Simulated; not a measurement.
# Na5ZrO2: results and run times by method

The system is a crystal of composition Na5ZrO2. A run at the r²SCAN level (8 atoms, 10×10×10 k mesh) took 62 s, on 1 thread of an Intel Xeon Platinum 8375C (Ice Lake). Every run below took under five minutes.

Starting cell: 8 atoms, space group I4/mmm, edges of 9.614 Å, angles of 157.7°, 157.7° and 31.8°, 16.01 Å³ per atom. Relaxation of cell and atoms, computed with an electronic-structure code. Settings: plane waves to 420 eV with PAW; a 6×6×6 k mesh; no spin polarisation. PBE took 1.7 min on 1 thread of an Intel Xeon Platinum 8375C (Ice Lake). Result: relaxed volume 23.23 Å³/atom, no gap.

Another cell: 8 atoms, space group I4/mmm, edges of 9.700 Å, angles of 152.3°, 152.3° and 39.6°, 24.67 Å³ per atom. Single point with forces and stress, run with an electronic-structure code. Settings: plane waves to 500 eV with PAW; a 10×10×10 k mesh; no spin polarisation. r²SCAN took 62 s on 1 thread of an Intel Xeon Platinum 8375C (Ice Lake). Result: no gap, pressure −0.7 GPa, largest force 0.088 eV/Å.

The r²SCAN run was launched with `dft run input.yaml --threads 1 --pin off --max-ram 2560MiB --backend cpu --events-out ev --progress --plain --runs-dir out`.

Each time is the wall time of a single run on a host shared with other jobs, which makes it rough. The program was a development build of December 2026, and later builds may differ in speed. Results belong to these settings; their convergence is not shown here.
